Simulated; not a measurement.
# How long does CCSD(T) take for Al3?

Al3 has 3 atoms, and is taken here with a charge of −1 and with spin multiplicity 3, which need not be its ground state. A run at the CCSD(T)/def2-TZVPPD level (144 basis functions) needed 8.0 s, on 4 threads of an Arm Neoverse V2, building on an earlier run. Every run below took under ten seconds.

Neighbour distances: Al–Al 2.50 to 2.66 Å. Single points, computed with an electronic-structure code. Settings: unrestricted; no search from other starts. Each one ran with 4 threads of an Arm Neoverse V2.

| Method | Basis | Energy (hartree) | Correlation energy (hartree) | Wall time | Notes |
| --- | --- | --- | --- | --- | --- |
| LDA | def2-TZVPD (129 functions) | −724.15597 | – | 0.90 s | started from an earlier run |
| PBE-D4 | def2-TZVPD (129 functions) | −726.89348 | – | 2.4 s | started from an earlier run |
| r²SCAN-D4 | def2-TZVPD (129 functions) | −727.20416 | – | 9.5 s | started from an earlier run |
| HF | STO-3G (27 functions) | −716.45237 | – | 0.10 s |  |
| B3LYP-D4 | def2-TZVPD (129 functions) | −727.34378 | – | 5.0 s | started from an earlier run |
| HSE06-D4 | def2-TZVPD (129 functions) | −726.93218 | – | 4.7 s | started from an earlier run |
| LC-ωPBE | def2-TZVPD (129 functions) | −726.98874 | – | 8.5 s | started from an earlier run |
| B2PLYP | def2-TZVPD (129 functions) | −726.92252 | – | 6.0 s | 15 frozen orbitals; started from an earlier run |
| MP2 | def2-TZVPD (129 functions) | −725.89661 | −0.17247 | 3.5 s | 15 frozen orbitals; started from an earlier run |
| RPA@PBE | def2-TZVPD (129 functions) | −726.08110 | −0.40119 | 2.3 s | 15 frozen orbitals; started from an earlier run |
| CCSD(T) | def2-TZVPPD (144 functions) | −725.95581 | −0.23149 | 8.0 s | 15 frozen orbitals; started from an earlier run |

No ratio to PBE-D4/def2-TZVPD is drawn for the higher levels, because of different settings or a start from an earlier run. The highest filled level lies above zero in at least one run, where the extra charge is then held only by the finite basis. ⟨S²⟩ of the unrestricted determinant reaches 2.95, against 2.00 for a pure spin state. The T1 diagnostic reaches 0.083, so coupled cluster is less dependable here than usual.

The CCSD(T)/def2-TZVPPD run was launched with `dft run in.yaml --threads 4 --pin off --events-out ev --progress --plain --max-ram 3916MiB`.

Times are wall-clock times, each measured once on a shared host, where other jobs can slow it. The program was a development build of December 2026, and later builds may differ in speed. The results hold for the settings shown, and need not be converged.
